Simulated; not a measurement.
The cost of calculations on C7H4O

C7H4O (SMILES C=C=C=CC#CC=O) has 12 atoms, and is taken here as neutral and with spin multiplicity 1. A run at the r²SCAN-D4/def2-SVP level (132 basis functions) finished in 1.4 s, on 4 threads of an Arm Neoverse V1. Every run below took under ten seconds.

Neighbour distances: C–O 1.21 Å, C–C 1.21 to 1.42 Å, C–H 1.08 to 1.11 Å. Single points, computed with an electronic-structure code. Each one ran with 4 threads of an Arm Neoverse V1.

Method     Basis                     Energy (hartree)  Wall time  Notes
r²SCAN-D4  def2-SVP (132 functions)  −343.74138        1.4 s      no search from other starts
HF         STO-3G (44 functions)     −337.72783        0.16 s

No ratio is drawn from the two times, since the runs differ in settings.

The r²SCAN-D4/def2-SVP run was launched with:
    dft run input.yaml --threads 4 --pin off --max-ram 7830MiB --events-out events.jsonl --progress --plain --runs-dir runs

Each time is the wall time of a single run on a host shared with other jobs, which makes it rough. The program was a development build of December 2026, and later builds may differ in speed. Unless noted, its times include a search for a lower state from other starts. Results belong to these settings; their convergence is not shown here.
